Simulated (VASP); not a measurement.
# Timings for YPd: RPBE and r²SCAN

The system is a crystal of composition YPd. A run at the r²SCAN level (2 atoms, 6×6×6 k mesh) needed 37 s in VASP, with 1 MPI rank on an Intel Xeon Platinum 8488C (Sapphire Rapids).

Cell: 2 atoms, space group Fm-3m, edges of 4.019 Å, angles of 60°, 22.96 Å³ per atom. Single points, computed with VASP 6.6.1. Settings: a 6×6×6 k mesh; no spin polarisation. Hardware for each run: 1 MPI rank on an Intel Xeon Platinum 8488C (Sapphire Rapids).
- RPBE (plane waves to 500 eV with PAW (Pd, Y_sv); also fields on a grid): 12 s; no gap, pressure 6.8 GPa
- r²SCAN (plane waves to 550 eV with PAW (Pd, Y_sv)): 37 s; no gap, pressure 3.3 GPa

No ratio is drawn from the two times, since the runs differ in settings. The time of r²SCAN includes a first step with PBE, which took 10 s.

Each step of the r²SCAN run was launched with `mpirun -np 1 vasp_std > vasp.out`.

Times are wall-clock times, each measured once on a shared host, where other jobs can slow it. Results belong to these settings; their convergence is not shown here.
